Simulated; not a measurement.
How long does r²SCAN take for CLiSi2?

CLiSi2 (SMILES [Li][Si-]=C=[Si]) has 4 atoms, and is taken here with a charge of −1 and with spin multiplicity 3, which need not be its ground state. A run at the r²SCAN-D4/def2-SVPD level (80 basis functions) took 14 s, on 1 thread of an Intel Xeon at 2.5 GHz (Skylake/Cascade Lake). Every run below took under a minute.

Neighbour distances: Si–C 1.73 to 1.76 Å, Li–Si 2.32 Å. Single points, computed with an electronic-structure code. Settings: unrestricted. Each run used 1 thread of an Intel Xeon at 2.5 GHz (Skylake/Cascade Lake).

Method     Basis                     Energy (hartree)  Wall time  Notes
r²SCAN-D4  def2-SVPD (80 functions)  −624.23418        14 s       no search from other starts
HF         STO-3G (28 functions)     −615.69923        13 s

No ratio is drawn from the two times, since the runs differ in settings. ⟨S²⟩ of the unrestricted determinant reaches 3.16, against 2.00 for a pure spin state. A busy host probably lengthened the run of HF/STO-3G.

The r²SCAN-D4/def2-SVPD run was launched with:
    dft run input.yaml --threads 1 --pin off --max-ram 2610MiB --events-out events.jsonl --progress --plain --runs-dir runs

Each time is the wall time of a single run on a host shared with other jobs, which makes it rough. The times of the program are those of a development build of December 2026. Unless noted, its times include a search for a lower state from other starts. Results belong to these settings; their convergence is not shown here.
